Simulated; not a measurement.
# B3N3 at 6 levels of theory: results, times and hardware

B3N3 has 6 atoms, and is taken here as neutral and with spin multiplicity 1. A run at the CCSD(T)/def2-TZVPP level (186 basis functions) finished in 32 s, on 4 threads of an Arm Neoverse V1, building on an earlier run. Every run below took under a minute.

Neighbour distances: N–N 1.48 to 1.59 Å, B–N 1.44 to 1.86 Å, B–B 1.65 to 1.92 Å. Single points, run with an electronic-structure code. Settings: no search from other starts; started from an earlier run. Hardware for each run: 4 threads of an Arm Neoverse V1.
- PBE-D4 (def2-TZVP, 186 functions; also forces): 1.4 s; energy −238.35102 hartree, HOMO–LUMO gap 1.91 eV, dipole 1.08 D
- B97M-V (def2-TZVP, 186 functions): 3.9 s; energy −238.64206 hartree, HOMO–LUMO gap 2.28 eV
- r²SCAN-D4 (def2-TZVP, 186 functions): 2.5 s; energy −238.49210 hartree, HOMO–LUMO gap 2.16 eV
- CAM-B3LYP-D4 (def2-TZVP, 186 functions): 1.9 s; energy −238.48314 hartree, HOMO–LUMO gap 6.23 eV
- PBE0-D4 (def2-TZVP, 186 functions): 1.5 s; energy −238.33665 hartree, HOMO–LUMO gap 3.82 eV
- CCSD(T) (def2-TZVPP, 186 functions; 6 frozen orbitals): 32 s; energy −238.10742 hartree, correlation energy −0.95980 hartree

No ratio to PBE-D4/def2-TZVP is drawn for the higher levels, since the runs differ in settings.

The CCSD(T)/def2-TZVPP run was launched with `dft run in.yaml --threads 4 --pin off --events-out ev --progress --plain --max-ram 3916MiB`.

Times are wall-clock times, each measured once on a shared host, where other jobs can slow it. The program was a development build of December 2026, and later builds may differ in speed. Results belong to these settings; their convergence is not shown here.
